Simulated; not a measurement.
# BeZrTe3 at 2 levels of theory: results, times and hardware

The system is a crystal of composition BeZrTe3. A relaxation of cell and atoms at the r²SCAN+rVV10 level (10 atoms, 4×4×4 k mesh) finished in 3.0 min, on 4 threads of an Arm Neoverse V1.

Starting cell: 10 atoms, space group R-3, edges of 7.373 Å, angles of 54.9°, 25.01 Å³ per atom. Relaxation of cell and atoms, computed with an electronic-structure code. Further output: fields on a grid. Settings: plane waves to 500 eV with PAW; a 4×4×4 k mesh; no spin polarisation. r²SCAN+rVV10 took 3.0 min on 4 threads of an Arm Neoverse V1. Result: relaxed volume 26.00 Å³/atom, no gap.

Starting cell: 10 atoms, space group R-3, edges of 7.906 Å, angles of 53°, 29.24 Å³ per atom. Relaxation of cell and atoms, computed with an electronic-structure code. Further output: fields on a grid. Settings: plane waves to 420 eV with PAW; a 4×4×4 k mesh; no spin polarisation. PBEsol took 79 s on 4 threads of an Arm Neoverse V1. Result: relaxed volume 25.01 Å³/atom, no gap.

The r²SCAN+rVV10 run was launched with `dft run input.yaml --threads 4 --pin off --max-ram 4608MiB --backend cpu --events-out ev --progress --plain --runs-dir out`.

Each time is the wall time of a single run on a host shared with other jobs, which makes it rough. The program was a development build of December 2026, and later builds may differ in speed. Results belong to these settings; their convergence is not shown here.
